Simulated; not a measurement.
# C2H4NaSi: results and run times by method

C2H4NaSi (SMILES CC=[Si+][Na]) has 8 atoms, and is taken here with a charge of +1 and with spin multiplicity 1. A run at the r²SCAN-D4/def2-SVP level (81 basis functions) finished in 2.8 s, on 2 threads of an Intel Xeon at 2.5 GHz (Skylake/Cascade Lake).

Neighbour distances: Na–Si 2.85 Å, Si–C 1.76 Å, C–C 1.51 Å, C–H 1.09 Å. Single points, computed with an electronic-structure code. Each run used 2 threads of an Intel Xeon at 2.5 GHz (Skylake/Cascade Lake).
- r²SCAN-D4 (def2-SVP, 81 functions; no search from other starts): 2.8 s; energy −529.81092 hartree
- HF (STO-3G, 32 functions): 0.41 s; energy −522.42469 hartree

No ratio is drawn from the two times, since the runs differ in settings.

The r²SCAN-D4/def2-SVP run was launched with `dft run input.yaml --threads 2 --pin off --max-ram 4350MiB --events-out events.jsonl --progress --plain --runs-dir runs`.

Each time is the wall time of a single run on a shared host, where other jobs can slow it. The times of the program are those of a development build of December 2026. Unless noted, its times include a search for a lower state from other starts. Results belong to these settings; their convergence is not shown here.
